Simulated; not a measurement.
# What HF and r²SCAN cost for CHAlSeZn

CHAlSeZn (SMILES [Se]=[C]1[AlH][Zn]1) has 5 atoms, and is taken here as neutral and with spin multiplicity 1. A run at the r²SCAN-D4/def2-SVP level (100 basis functions) took 7.2 s, on 1 thread of an Arm Neoverse N1.

Neighbour distances include: Zn–Al 2.59 Å, C–Se 1.76 Å, Zn–C 2.28 Å, Al–C 2.01 Å. Single points, run with an electronic-structure code. Each one ran with 1 thread of an Arm Neoverse N1.
- r²SCAN-D4 (def2-SVP, 100 functions; no search from other starts): 7.2 s; energy −4461.23612 hartree
- HF (STO-3G, 51 functions): 8.7 s; energy −4407.68162 hartree

No cost ratio is given, since the runs differ in settings.

The r²SCAN-D4/def2-SVP run was launched with `dft run input.yaml --threads 1 --pin off --max-ram 2610MiB --events-out events.jsonl --progress --plain --runs-dir runs`.

Times are wall-clock times, each measured once on a host shared with other jobs, which makes it rough. The program was a development build of December 2026, and later builds may differ in speed. Unless noted, its times include a search for a lower state from other starts. The results hold for the settings shown, and need not be converged.
